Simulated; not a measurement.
# The cost of calculations on C3H2LiN

C3H2LiN has 7 atoms, and is taken here as neutral and with spin multiplicity 1. A run at the r²SCAN-D4/def2-SVP level (75 basis functions) took 3.9 s, on 1 thread of an Arm Neoverse N1. Every run below took under ten seconds.

Neighbour distances include: C–N 1.33 to 1.40 Å, C–C 1.31 to 1.43 Å, Li–N 1.82 Å, Li–C 1.90 Å. Single points, computed with an electronic-structure code. Hardware for each run: 1 thread of an Arm Neoverse N1.
- r²SCAN-D4 (def2-SVP, 75 functions; no search from other starts): 3.9 s; energy −177.45922 hartree
- HF (STO-3G, 27 functions): 0.22 s; energy −174.32484 hartree

No ratio is drawn from the two times, since the runs differ in settings.

The r²SCAN-D4/def2-SVP run was launched with `dft run input.yaml --threads 1 --pin off --max-ram 2610MiB --events-out events.jsonl --progress --plain --runs-dir runs`.

Each time is the wall time of a single run on a shared host, where other jobs can slow it. The program was a development build of December 2026, and later builds may differ in speed. Unless noted, its times include a search for a lower state from other starts. Results belong to these settings; their convergence is not shown here.
